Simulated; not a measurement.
# InBHOF at 2 levels of theory: results, times and hardware

InBHOF has 5 atoms, and is taken here as neutral and with spin multiplicity 1. A run at the r²SCAN-D4/def2-SVP level (73 basis functions) needed 2.9 s, on 1 thread of an Intel Xeon at 2.5 GHz (Skylake/Cascade Lake). Every run below took under ten seconds.

Neighbour distances: B–F 1.29 Å, B–O 1.19 Å, In–H 1.98 Å. No bond of normal length joins BOF and InH, which come within 3.02 Å. Single points, run with an electronic-structure code. Hardware for each run: 1 thread of an Intel Xeon at 2.5 GHz (Skylake/Cascade Lake).

| Method | Basis | Energy (hartree) | HOMO–LUMO gap (eV) | Wall time | Notes |
| --- | --- | --- | --- | --- | --- |
| r²SCAN-D4 | def2-SVP (73 functions) | −390.52593 | 2.71 | 2.9 s | no search from other starts; core potential |
| HF | STO-3G (43 functions) | −5879.68689 | – | 1.4 s |  |

No ratio is drawn from the two times, since the runs differ in settings.

The r²SCAN-D4/def2-SVP run was launched with `dft run input.yaml --threads 1 --pin off --max-ram 2610MiB --events-out events.jsonl --progress --plain --runs-dir runs`.

Each time is the wall time of a single run on a shared host, where other jobs can slow it. The program was a development build of December 2026, and later builds may differ in speed. Unless noted, its times include a search for a lower state from other starts. Results belong to these settings; their convergence is not shown here.
